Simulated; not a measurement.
# Timings for BH5O3: PBE and PBE0

BH5O3 has 9 atoms, and is taken here as neutral and with spin multiplicity 1. A geometry optimisation at the PBE0-D4/def2-SVP level (81 basis functions) finished in 39 s, on 2 threads of an Arm Neoverse V1. Every run below took under a minute.

Neighbour distances at the start: B–O 1.35 to 1.36 Å, O–H 0.96 to 0.98 Å, B–H 1.20 Å. No bond of normal length joins BH3O2 and H2O, which come within 1.86 Å. Geometry optimisation, computed with an electronic-structure code. Settings: def2-SVP (81 functions). PBE0-D4 took 39 s on 2 threads of an Arm Neoverse V1. Result: energy −253.16219 hartree, dipole 1.79 D.

Neighbour distances at the start: B–O 1.37 to 1.38 Å, O–H 0.97 to 0.99 Å, B–H 1.20 Å. No bond of normal length joins BH3O2 and H2O, which come within 1.87 Å. Geometry optimisation, run with an electronic-structure code. Settings: 6-31G* (70 functions). PBE took 29 s on 1 thread of an Arm Neoverse V2. Result: energy −253.31070 hartree, dipole 2.84 D.

The PBE0-D4/def2-SVP run was launched with `dft run input.yaml --threads 2 --pin off --max-ram 3072MiB --backend cpu --events-out ev --progress --plain --runs-dir out`.

Times are wall-clock times, each measured once on a host shared with other jobs, which makes it rough. The times of the program are those of a development build of December 2026. Unless noted, its times include a search for a lower state from other starts. Results belong to these settings; their convergence is not shown here.
